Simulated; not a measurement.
# CAgBrO at 3 levels of theory: results, times and hardware

CAgBrO has 4 atoms, and is taken here as neutral and with spin multiplicity 3, which need not be its ground state. A run at the PBE0-D4/def2-TZVP level (150 basis functions) finished in 24 s, on 4 threads of an Arm Neoverse V2.

Neighbour distances: Ag–Br 2.39 Å, Ag–C 2.02 Å, C–O 1.13 Å. Single points, computed with an electronic-structure code. Settings: def2-TZVP (150 functions); unrestricted; no search from other starts; core potential. Each run used 4 threads of an Arm Neoverse V2.

| Method | Energy (hartree) | Wall time | Notes |
| --- | --- | --- | --- |
| PBE-D4 | −2833.94132 | 15 s | started from an earlier run |
| r²SCAN-D4 | −2834.40904 | 23 s | started from an earlier run |
| PBE0-D4 | −2833.99457 | 24 s |  |

No ratio to PBE-D4 is drawn for r²SCAN-D4 or PBE0-D4, because of different settings or a start from an earlier run.

The PBE0-D4 run was launched with `dft run in.yaml --threads 4 --pin off --events-out ev --progress --plain --max-ram 3916MiB`.

Each time is the wall time of a single run on a shared host, where other jobs can slow it. The program was a development build of December 2026, and later builds may differ in speed. Results belong to these settings; their convergence is not shown here.
